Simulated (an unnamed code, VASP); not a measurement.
# KNa2F3: results and run times by method

The system is a crystal of composition KNa2F3. A relaxation of cell and atoms at the r²SCAN+rVV10 level (6 atoms, 6×6×8 k mesh) took 88 s in the unnamed code, on 2 threads of an Arm Neoverse V1.

Starting cell: 6 atoms, space group Cmmm, edges of 6.613, 6.613 and 3.330 Å, angles of 90°, 90° and 132.7°, 17.83 Å³ per atom. Relaxation of cell and atoms, computed with the unnamed code. Settings: plane waves to 500 eV with PAW; a 6×6×8 k mesh; no spin polarisation. r²SCAN+rVV10 took 88 s on 2 threads of an Arm Neoverse V1. Result: relaxed volume 17.33 Å³/atom, gap 4.01 eV.

The cell is the same as at the start above. Single point with forces and stress, run with VASP 6.6.1. Settings: plane waves to 600 eV with PAW (F, K_sv, Na_pv); a 4×4×6 k mesh; no spin polarisation; PBEsol. Result: gap 3.21 eV, pressure 0.0 GPa.

The r²SCAN+rVV10 run was launched with `dft run input.yaml --threads 2 --pin off --max-ram 2211MiB --backend cpu --events-out ev --progress --plain --runs-dir out`.

Each time is the wall time of a single run on a host shared with other jobs, which makes it rough. The unnamed code was a development build of December 2026, and later builds may differ in speed. Gaps are read on the k mesh, which can miss the band edges. The results hold for the settings shown, and need not be converged.
